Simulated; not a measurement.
# B7N7H20 at 2 levels of theory: results, times and hardware

B7N7H20 has 34 atoms, and is taken here as neutral and with spin multiplicity 3, which need not be its ground state. A run at the PBE0-D4/def2-TZVP level (554 basis functions) needed 56 s, on one NVIDIA H100 GPU and 2 threads of an AMD EPYC 7R13 (Zen 3).

Neighbour distances: B–N 1.55 to 1.65 Å, N–H 1.03 Å, B–H 1.22 to 1.23 Å. Single points, computed with an electronic-structure code. Settings: def2-TZVP (554 functions); unrestricted; no search from other starts; density fitting. Hardware for each run: one NVIDIA H100 GPU and 2 threads of an AMD EPYC 7R13 (Zen 3).

| Method | Energy (hartree) | Wall time | Notes |
| --- | --- | --- | --- |
| PBE-D4 | −569.00729 | 26 s | started from an earlier run |
| PBE0-D4 | −569.06567 | 56 s |  |

No cost ratio is given, since the runs differ in settings.

The PBE0-D4 run was launched with `dft run in.yaml --threads 2 --pin off --events-out ev --progress --plain --max-ram 32768MiB --backend cuda --devices 0, --max-vram 18GiB`.

Times are wall-clock times, each measured once on a host shared with other jobs, which makes it rough. Other jobs may have used the GPU too. The times of the program are those of a development build of December 2026. The results hold for the settings shown, and need not be converged.
